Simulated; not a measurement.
# The cost of calculations on Cs8Ag4BiSb3Br24

The system is a periodic cell of composition Cs8Ag4BiSb3Br24. A run at the HSE06 level (40 atoms, 1×1×1 k mesh) finished in 45 s, on 8 threads of an Intel Xeon Platinum 8488C (Sapphire Rapids).

Cell: 40 atoms, space group Pm-3m, edges of 11.111 Å, angles of 90°, 34.29 Å³ per atom. Single points, run with an electronic-structure code. Each run used 8 threads of an Intel Xeon Platinum 8488C (Sapphire Rapids).

| Method | Basis | k mesh | Gap (eV) | Wall time | Notes |
| --- | --- | --- | --- | --- | --- |
| PBEsol | PAW, 420 eV | 2×2×2 | 0.64 | 11 s | no spin polarisation |
| r²SCAN+SOC | fully relativistic PAW, 500 eV | 2×2×2 | 0.71 | 6.0 min | noncollinear spin; also fields on a grid |
| HSE06 | PAW, 420 eV | 1×1×1 | 2.48 | 45 s | no spin polarisation |

No ratio to PBEsol is drawn for r²SCAN+SOC or HSE06, since the runs differ in settings.

The HSE06 run was launched with `dft run input.yaml --threads 8 --pin off --max-ram 40960MiB --backend cpu --events-out ev --progress --plain --runs-dir out`.

Times are wall-clock times, each measured once on a shared host, where other jobs can slow it. The program was a development build of December 2026, and later builds may differ in speed. With spin, its times can include a search for a lower state. Gaps are read on the k mesh, which can miss the band edges. The results hold for the settings shown, and need not be converged.
